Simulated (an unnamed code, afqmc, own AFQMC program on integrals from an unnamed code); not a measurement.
Timings for MnS: PBE and more

MnS has 2 atoms, and is taken here with a charge of +1 and with spin multiplicity 5, which need not be its ground state.

Neighbour distances: Mn–S 2.06 Å. Single points, computed with the unnamed code. Settings: unrestricted.

Method    Basis                       Energy (hartree)  Correlation energy (hartree)  Wall time  Hardware                                              Notes
PBE       def2-SVP (49 functions)     −1548.20963       –                             6.5 s      1 thread, Intel Xeon Platinum 8581C (Emerald Rapids)
revPBE    def2-SVP (49 functions)     −1548.44746       –                             8.5 s      1 thread, Intel Xeon Platinum 8581C (Emerald Rapids)
B97M-V    def2-SVP (49 functions)     −1548.25080       –                             15 s       1 thread, Intel Xeon Platinum 8581C (Emerald Rapids)
r²SCAN    def2-SVP (49 functions)     −1548.57692       –                             12 s       1 thread, Intel Xeon Platinum 8581C (Emerald Rapids)  also forces
HF        def2-SVP (49 functions)     −1546.84047       –                             2.4 s      1 thread, Intel Xeon Platinum 8581C (Emerald Rapids)
B3LYP     def2-SVP (49 functions)     −1548.65508       –                             3.8 s      1 thread, Intel Xeon Platinum 8581C (Emerald Rapids)
PBE0      def2-SVP (49 functions)     −1548.26407       –                             3.9 s      1 thread, Intel Xeon Platinum 8581C (Emerald Rapids)  also forces
ωB97M-V   def2-SVP (49 functions)     −1548.52322       –                             20 s       1 thread, Intel Xeon Platinum 8581C (Emerald Rapids)  also forces
B2PLYP    def2-SVP (49 functions)     −1548.19107       –                             8.0 s      1 thread, Intel Xeon Platinum 8581C (Emerald Rapids)  14 frozen orbitals
RPA@PBE   def2-SVP (49 functions)     −1547.14222       −0.41624                      11 s       1 thread, Intel Xeon Platinum 8581C (Emerald Rapids)  14 frozen orbitals
CCSD(T)   def2-SVP (49 functions)     −1547.04719       −0.20672                      14 s       1 thread, Intel Xeon Platinum 8581C (Emerald Rapids)  14 frozen orbitals; also forces
CCSD(T)   def2-QZVPP (170 functions)  −1547.48605       −0.31989                      41 s       1 × NVIDIA H100 + 1 thread, AMD EPYC 7R13 (Zen 3)     14 frozen orbitals
CCSDT(Q)  def2-SVP (49 functions)     −1547.05123       −0.21076                      58 s       1 thread, Intel Xeon Platinum 8581C (Emerald Rapids)  14 frozen orbitals

No ratio to PBE/def2-SVP is drawn for the higher levels, because of different hardware or settings or searches for a lower state. ⟨S²⟩ of the unrestricted determinant reaches 7.01, against 6.00 for a pure spin state. CCSDT(Q)/def2-SVP lies 4.04 millihartree below CCSD(T)/def2-SVP. The T1 diagnostic reaches 0.049, so coupled cluster is less dependable here than usual.

The geometry is the same as above. Single point, computed with afqmc (an in-house AFQMC program). Settings: def2-TZVPP (106 functions); unrestricted; 12 correlated electrons; integrals made beforehand. AFQMC/CISD (phaseless, with the CISD trial state; statistical error 0.27 millihartree) result: energy −1547.43389 hartree.

The AFQMC/CISD/def2-TZVPP run was launched with:
    afqmc ham --method phaseless --trial cisd --walkers 1300 --populations 20 --least-time 60 --time-step 0.005 --steps-per-block 50 --equilibration-blocks 40 --max-blocks 4000 --target-error 0.00021 --factor-cut 1e-05 --start spin_pure --seed 7703 --release-times 0.24,0.6,1.2,2,3,4.2 --release-step 0.04 --release-every 3 --taylor-order 6

Times are wall-clock times, each measured once on a host shared with other jobs, which makes it rough. Other jobs may have used the GPU too. The unnamed code was a development build of December 2026, and later builds may differ in speed. Unless noted, its times include a search for a lower state from other starts. The results hold for the settings shown, and need not be converged.
